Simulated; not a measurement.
# How long does HSE06 take for CuSi15C16H?

The system is a supercell of composition CuSi15C16H. A run at the HSE06 level (33 atoms, 1×1×1 shifted k mesh) finished in 16 s, on 8 threads of an Intel Xeon Platinum 8259CL (Cascade Lake), building on an earlier run. Every run below took under a minute.

Cell: 33 atoms, edges of 6.188, 6.188 and 10.129 Å, angles of 90°, 90° and 120°, 10.18 Å³ per atom. Single points with forces, run with an electronic-structure code. Settings: a 1×1×1 shifted k mesh; no spin polarisation. Each one ran with 8 threads of an Intel Xeon Platinum 8259CL (Cascade Lake).
- LDA (plane waves to 420 eV with PAW (an earlier set)): 1.8 s; gap 0.31 eV, largest force 0.302 eV/Å
- PBE (plane waves to 550 eV with PAW (an earlier set)): 2.4 s; gap 0.32 eV, largest force 0.017 eV/Å
- r²SCAN (plane waves to 500 eV with PAW (an earlier set)): 3.3 s; gap 0.39 eV, largest force 0.325 eV/Å
- HSE06 (plane waves to 420 eV with PAW (an earlier set); started from an earlier run; also populations and analysis of states): 16 s; largest force 0.385 eV/Å

No ratio to PBE is drawn for r²SCAN or HSE06, since the runs differ in settings. At one k point in this cell, the results of HSE06 may be off.

The HSE06 run was launched with `dft run input.yaml --threads 8 --pin off --max-ram 18841MiB --backend cpu --events-out ev --progress --plain --runs-dir out`.

Each time is the wall time of a single run on a shared host, where other jobs can slow it. The times of the program are those of a development build of December 2026. Gaps lie between the cell's highest filled and lowest empty level on the k mesh. The 1×1×1 mesh is coarse, and a denser one would cost more. Results belong to these settings; their convergence is not shown here.
